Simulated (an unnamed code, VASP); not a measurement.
Timings for Sr3MgO4: PBE, HSE06 and more

The system is a crystal of composition Sr3MgO4. A run at the HSE06 level (8 atoms, 4×4×4 k mesh) needed 24 s in the unnamed code, on one NVIDIA H100 GPU and 2 threads of an AMD EPYC 7R13 (Zen 3).

Cell: 8 atoms, space group I4/mmm, edges of 6.058 Å, angles of 131.1°, 131.1° and 71.6°, 15.42 Å³ per atom. Single points with forces and stress, run with the unnamed code. Settings: no spin polarisation.

Method  Basis        k mesh  Gap (eV)  Pressure (GPa)  Largest force (eV/Å)  Wall time  Hardware                                            Notes
PBE     PAW, 420 eV  8×8×8   3.18      2.2             0.062                 8.4 s      2 threads, AMD EPYC 7R13 (Zen 3)                    also bands on a path
r²SCAN  PAW, 500 eV  6×6×6   3.88      0.0             0.001                 8.3 s      2 threads, Arm Neoverse V2
HSE06   PAW, 420 eV  4×4×4   4.74      −0.5            0.000                 24 s       1 × NVIDIA H100 + 2 threads, AMD EPYC 7R13 (Zen 3)  also bands on a path
PBE0    PAW, 420 eV  4×4×4   5.46      −0.5            0.006                 41 s       1 × NVIDIA H100 + 2 threads, AMD EPYC 7R13 (Zen 3)  also bands on a path

No ratio to PBE is drawn for r²SCAN, HSE06 or PBE0, since the runs differ in hardware and settings.

Starting cell: 8 atoms, space group I4/mmm, edges of 6.099 Å, angles of 131.1°, 131.1° and 71.7°, 15.77 Å³ per atom. Relaxation of cell and atoms, run with VASP 6.6.1. Settings: plane waves to 600 eV with PAW (Mg, O, Sr_sv); a 6×6×6 k mesh; no spin polarisation. r²SCAN result: relaxed volume 15.47 Å³/atom, gap 3.84 eV.

r²SCAN includes a first step with PBE.

Each step of the r²SCAN (VASP) run was launched with:
    mpirun -np 1 vasp_std > vasp.out

Times are wall-clock times, each measured once on a shared host, where other jobs can slow it. Other jobs may have used the GPU too. The unnamed code was a development build of December 2026, and later builds may differ in speed. Gaps are read on the k mesh, which can miss the band edges. The results hold for the settings shown, and need not be converged.
